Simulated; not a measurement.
# How long does HSE06 take for LuTe?

The system is a crystal of composition LuTe. A run at the HSE06 level (2 atoms, 6×6×6 k mesh) needed 28 s, on 4 threads of an Intel Xeon Platinum 8375C (Ice Lake). Every run below took under a minute.

Cell: 2 atoms, space group F-43m, edges of 4.757 Å, angles of 60°, 38.05 Å³ per atom. Single points with forces and stress, computed with an electronic-structure code. Settings: plane waves to 420 eV with PAW; a 6×6×6 k mesh; no spin polarisation. Each run used 4 threads of an Intel Xeon Platinum 8375C (Ice Lake).

| Method | Gap (eV) | Pressure (GPa) | Wall time | Notes |
| --- | --- | --- | --- | --- |
| PBE | none | 0.0 | 0.78 s |  |
| CAM-B3LYP | none | −0.1 | 39 s | also DOS and populations |
| HSE06 | none | −0.3 | 28 s | also DOS, populations and fields on a grid |

No ratio to PBE is drawn for CAM-B3LYP or HSE06, since the runs differ in settings.

The HSE06 run was launched with `dft run input.yaml --threads 4 --pin off --max-ram 6144MiB --backend cpu --events-out ev --progress --plain --runs-dir out`.

Each time is the wall time of a single run on a shared host, where other jobs can slow it. The times of the program are those of a development build of December 2026. The results hold for the settings shown, and need not be converged.
